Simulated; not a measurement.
Hf31SiO64 at 2 levels of theory: results, times and hardware

The system is a supercell of composition Hf31SiO64. A run at the HSE06 level (96 atoms, 1×1×1 shifted k mesh) finished in 78 s, on one NVIDIA GB300 GPU and 8 threads of an Arm Neoverse V2. Every run below took under five minutes.

Cell: 96 atoms, edges of 10.457, 10.035 and 10.083 Å, angles of 90°, 11.02 Å³ per atom. Single points with forces, populations and analysis of states, run with an electronic-structure code. Settings: a 1×1×1 shifted k mesh; no spin polarisation; symmetry off. Hardware for each run: one NVIDIA GB300 GPU and 8 threads of an Arm Neoverse V2.

Method  Basis        Gap (eV)  Largest force (eV/Å)  Wall time
r²SCAN  PAW, 500 eV  5.02      0.235                 7.5 s
HSE06   PAW, 420 eV  6.18      0.265                 78 s

No ratio is drawn from the two times, since the runs differ in settings.

The HSE06 run was launched with:
    dft run in.yaml --threads 8 --pin off --max-ram 118750MiB --runs-dir r --events-out ev --progress --plain --backend cuda --devices 0,

Each time is the wall time of a single run on a host shared with other jobs, which makes it rough. Other jobs may have used the GPU too. The times of the program are those of a development build of December 2026. Gaps lie between the cell's highest filled and lowest empty level on the k mesh. The results hold for the settings shown, and need not be converged.
